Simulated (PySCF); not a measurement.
# Timings for DyH2OF3: BLYP and ωB97X

DyH2OF3 has 7 atoms, and is taken here with a charge of −1 and with spin multiplicity 1. A run at the ωB97X level (97 basis functions) took 5.9 s in PySCF, on 2 threads of an Arm Neoverse V1, building on an earlier run. Every run below took under ten seconds.

Neighbour distances: Dy–F 2.18 to 2.31 Å, Dy–O 2.65 Å, Dy–H 2.45 Å, O–H 0.96 to 1.03 Å. Single points with forces, run with PySCF 2.14.0. Settings: Dy lcecp-0-SVP with ECP56, F def2-SVP, O def2-SVP, H def2-SVP (97 functions); density fitting; 10 f electrons in the core, outside the multiplicity; started from an earlier run. Each one ran with 2 threads of an Arm Neoverse V1.
- BLYP: 5.1 s; energy −406.80406 hartree, HOMO–LUMO gap 4.21 eV
- ωB97X: 5.9 s; energy −406.80117 hartree, HOMO–LUMO gap 10.64 eV

No ratio is drawn from the two times, because of a start from an earlier run.

The ωB97X run was launched with `OMP_NUM_THREADS=2 python run.py`.

Times are wall-clock times, each measured once on a host shared with other jobs, which makes it rough. Results belong to these settings; their convergence is not shown here.
